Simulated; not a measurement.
# GaSi2H4Cl: results and run times by method

GaSi2H4Cl (SMILES Cl[SiH2][SiH2][Ga]) has 8 atoms, and is taken here as neutral and with spin multiplicity 3, which need not be its ground state. A run at the PBE0/def2-TZVPD level (222 basis functions) finished in 11 s, on 2 threads of an Intel Xeon 6975P-C (Granite Rapids). Every run below took under a minute.

Neighbour distances: Ga–Si 2.66 Å, Si–Cl 2.15 Å, Si–Si 2.33 Å, Si–H 1.49 to 1.51 Å. Single point, computed with an electronic-structure code. Settings: def2-TZVPD (222 functions); unrestricted. PBE0 took 11 s on 2 threads of an Intel Xeon 6975P-C (Granite Rapids). Result: energy −2965.79702 hartree.

Another geometry was used too. Neighbour distances: Ga–Si 2.60 Å, Si–Cl 2.09 Å, Si–Si 2.34 Å, Si–H 1.50 to 1.51 Å. Single point, computed with an electronic-structure code. Settings: def2-SVP (106 functions); unrestricted; no search from other starts. r²SCAN-D4 took 2.8 s on 2 threads of an Intel Xeon 6975P-C (Granite Rapids). Result: energy −2965.75050 hartree.

The PBE0/def2-TZVPD run was launched with `dft run input.yaml --threads 2 --pin off --max-ram 4350MiB --events-out events.jsonl --progress --plain --runs-dir runs`.

Times are wall-clock times, each measured once on a shared host, where other jobs can slow it. The program was a development build of December 2026, and later builds may differ in speed. Unless noted, its times include a search for a lower state from other starts. Results belong to these settings; their convergence is not shown here.
